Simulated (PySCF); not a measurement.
# Timings for C5H7BClNSi: KT3 and PBE0

C5H7BClNSi (SMILES Cc1c([SiH3])cbnc1Cl) has 16 atoms, and is taken here as neutral and with spin multiplicity 1. A run at the PBE0/def2-SVP level (169 basis functions) took 11 s in PySCF, on 1 thread of an Intel Xeon 6975P-C (Granite Rapids). Every run below took under a minute.

Neighbour distances include: C–Cl 1.74 Å, Si–C 1.90 Å, C–N 1.31 Å, C–C 1.39 to 1.50 Å. Single point, computed with PySCF 2.14.0 (with in-house routines). Settings: def2-SVP (169 functions); density fitting; continuum solvent, tetrahydrofuran. PBE0 took 11 s on 1 thread of an Intel Xeon 6975P-C (Granite Rapids). Result: energy −1022.97105 hartree, HOMO–LUMO gap 4.71 eV, dipole 3.06 D.

The geometry is the same as above. NMR calculation, run with PySCF 2.14.0 (with in-house routines). Settings: pcSseg-1 (202 functions); density fitting; continuum solvent, tetrahydrofuran. KT3 took 23 s on 1 thread of an Intel Xeon 6975P-C (Granite Rapids). Result: mean C shielding 76.1 ppm, mean H shielding 27.87 ppm, HOMO–LUMO gap 2.77 eV.

Times are wall-clock times, each measured once on a shared host, where other jobs can slow it. Results belong to these settings; their convergence is not shown here.
